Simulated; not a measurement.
# How long does CCSD(T) take for B3Si?

B3Si has 4 atoms, and is taken here as neutral and with spin multiplicity 2. A run at the CCSD(T)/def2-TZVPP level (135 basis functions) finished in 7.0 s, on 4 threads of an Arm Neoverse V1, building on an earlier run. Every run below took under ten seconds.

Neighbour distances: B–Si 1.92 Å, B–B 1.54 to 1.94 Å. Single points, run with an electronic-structure code. Settings: unrestricted; no search from other starts; started from an earlier run. Hardware for each run: 4 threads of an Arm Neoverse V1.

| Method | Basis | Energy (hartree) | Correlation energy (hartree) | Dipole (D) | Wall time | Notes |
| --- | --- | --- | --- | --- | --- | --- |
| LDA | def2-TZVP (130 functions) | −361.86594 | – | – | 0.65 s |  |
| PBE-D4 | def2-TZVP (130 functions) | −363.58929 | – | – | 1.4 s |  |
| r²SCAN-D4 | def2-TZVP (130 functions) | −363.77009 | – | 0.52 | 7.0 s | also forces |
| HF | def2-TZVP (130 functions) | −362.76121 | – | – | 1.6 s |  |
| BHLYP-D4 | def2-TZVP (130 functions) | −363.79291 | – | – | 3.6 s |  |
| LC-ωPBE | def2-TZVP (130 functions) | −363.63266 | – | – | 3.6 s |  |
| PBE0-D4 | def2-TZVP (130 functions) | −363.61533 | – | – | 2.2 s |  |
| MP2 | def2-TZVP (130 functions) | −363.11585 | −0.35464 | – | 1.1 s | 8 frozen orbitals |
| RPA@PBE | def2-TZVP (130 functions) | −363.36835 | −0.64806 | – | 1.8 s | 8 frozen orbitals |
| CCSD(T) | def2-TZVPP (135 functions) | −363.18256 | −0.42128 | – | 7.0 s | 8 frozen orbitals |

No ratio to PBE-D4/def2-TZVP is drawn for the higher levels, because of different settings or a start from an earlier run. ⟨S²⟩ of the unrestricted determinant reaches 0.93, against 0.75 for a pure spin state. The T1 diagnostic reaches 0.064, so coupled cluster is less dependable here than usual.

The CCSD(T)/def2-TZVPP run was launched with `dft run in.yaml --threads 4 --pin off --events-out ev --progress --plain --max-ram 3916MiB`.

Times are wall-clock times, each measured once on a shared host, where other jobs can slow it. The times of the program are those of a development build of December 2026. Results belong to these settings; their convergence is not shown here.
